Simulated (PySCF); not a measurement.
# The cost of calculations on C5H7F3OS

C5H7F3OS (SMILES CC(=O)CSCC(F)(F)F) has 17 atoms, and is taken here as neutral and with spin multiplicity 1. An NMR calculation at the WP04/pcSseg-1 level (212 basis functions) took 58 s in PySCF, on 1 thread of an Arm Neoverse N1.

Neighbour distances include: C–S 1.83 Å, C–F 1.34 Å, C–O 1.21 Å, C–C 1.50 to 1.52 Å. NMR calculation, computed with PySCF 2.14.0 (with in-house routines). Settings: pcSseg-1 (212 functions); density fitting; continuum solvent, acetone. WP04 took 58 s on 1 thread of an Arm Neoverse N1. Result: mean C shielding 79.5 ppm, mean H shielding 28.95 ppm, HOMO–LUMO gap 4.94 eV.

Another geometry was used too. Neighbour distances include: C–S 1.81 to 1.82 Å, C–F 1.34 Å, C–O 1.20 Å, C–C 1.51 Å. Single point, computed with PySCF 2.14.0 (with in-house routines). Settings: 6-31+G* (198 functions); density fitting; continuum solvent, cyclohexane. r²SCAN took 41 s on 1 thread of an Arm Neoverse N1. Result: energy −967.39910 hartree, HOMO–LUMO gap 4.11 eV, dipole 3.32 D.

Times are wall-clock times, each measured once on a host shared with other jobs, which makes it rough. Results belong to these settings; their convergence is not shown here.
